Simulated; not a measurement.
The cost of calculations on SiO2

SiO2 has 3 atoms, and is taken here as neutral and with spin multiplicity 3, which need not be its ground state. A run at the CCSDT(Q)/cc-pVTZ level (94 basis functions) took 66 s, on one NVIDIA H100 GPU and 2 threads of an AMD EPYC 7R13 (Zen 3). Every run below took under five minutes.

Neighbour distances: Si–O 1.71 Å, O–O 1.34 Å. Single points, computed with an electronic-structure code. Settings: unrestricted.

Method    Basis                       Energy (hartree)  Correlation energy (hartree)  Wall time  Hardware                                            Notes
PBE       cc-pVTZ (94 functions)      −439.52889        –                             2.9 s      1 × NVIDIA H100 + 2 threads, AMD EPYC 7R13 (Zen 3)
r²SCAN    cc-pVTZ (94 functions)      −439.72190        –                             6.0 s      1 × NVIDIA H100 + 2 threads, AMD EPYC 7R13 (Zen 3)
HF        cc-pVTZ (94 functions)      −438.56951        –                             4.9 s      1 thread, AMD EPYC 7R13 (Zen 3)
B3LYP     cc-pVTZ (94 functions)      −439.84004        –                             1.6 s      1 × NVIDIA H100 + 2 threads, AMD EPYC 7R13 (Zen 3)
PBE0      cc-pVTZ (94 functions)      −439.53990        –                             5.0 s      1 × NVIDIA H100 + 2 threads, AMD EPYC 7R13 (Zen 3)
ωB97M-V   cc-pVTZ (94 functions)      −439.76539        –                             3.1 s      1 × NVIDIA H100 + 2 threads, AMD EPYC 7R13 (Zen 3)
B2PLYP    cc-pVTZ (94 functions)      −439.60827        –                             2.1 s      1 × NVIDIA H100 + 2 threads, AMD EPYC 7R13 (Zen 3)  7 frozen orbitals
RPA@PBE   cc-pVTZ (94 functions)      −439.35848        −0.84218                      3.2 s      1 × NVIDIA H100 + 2 threads, AMD EPYC 7R13 (Zen 3)  7 frozen orbitals
CCSD(T)   cc-pVTZ (94 functions)      −439.11853        −0.54901                      6.0 s      1 × NVIDIA H100 + 2 threads, AMD EPYC 7R13 (Zen 3)  7 frozen orbitals
CCSD(T)   def2-QZVPP (184 functions)  −439.17547        −0.58705                      4.2 min    4 threads, Arm Neoverse V1                          7 frozen orbitals
CCSDT(Q)  cc-pVTZ (94 functions)      −439.12133        −0.55180                      66 s       1 × NVIDIA H100 + 2 threads, AMD EPYC 7R13 (Zen 3)  7 frozen orbitals

No ratio to PBE/cc-pVTZ is drawn for the higher levels, because of different hardware or settings or searches for a lower state. CCSDT(Q)/cc-pVTZ lies 2.80 millihartree below CCSD(T)/cc-pVTZ.

Another geometry was used too. Neighbour distances: Si–O 1.54 Å, O–O 1.30 Å. Single points, computed with an electronic-structure code. Settings: cc-pVDZ (46 functions). Each run used 1 thread of an Arm Neoverse N1.

Method  Energy (hartree)  Correlation energy (hartree)  Wall time  Notes
PBE     −439.42685        –                             8.0 s      unrestricted
MP2     −438.86173        −0.40695                      5.5 s      no frozen orbitals; restricted open-shell; also forces

No ratio is drawn from the two times, since the runs differ in settings.

The CCSDT(Q)/cc-pVTZ run was launched with:
    dft run in.yaml --threads 2 --pin off --events-out ev --progress --plain --max-ram 16896MiB --backend cuda --devices 0, --max-vram 18GiB

Each time is the wall time of a single run on a shared host, where other jobs can slow it. Other jobs may have used the GPU too. The times of the program are those of a development build of December 2026. Unless noted, its times include a search for a lower state from other starts. Results belong to these settings; their convergence is not shown here.
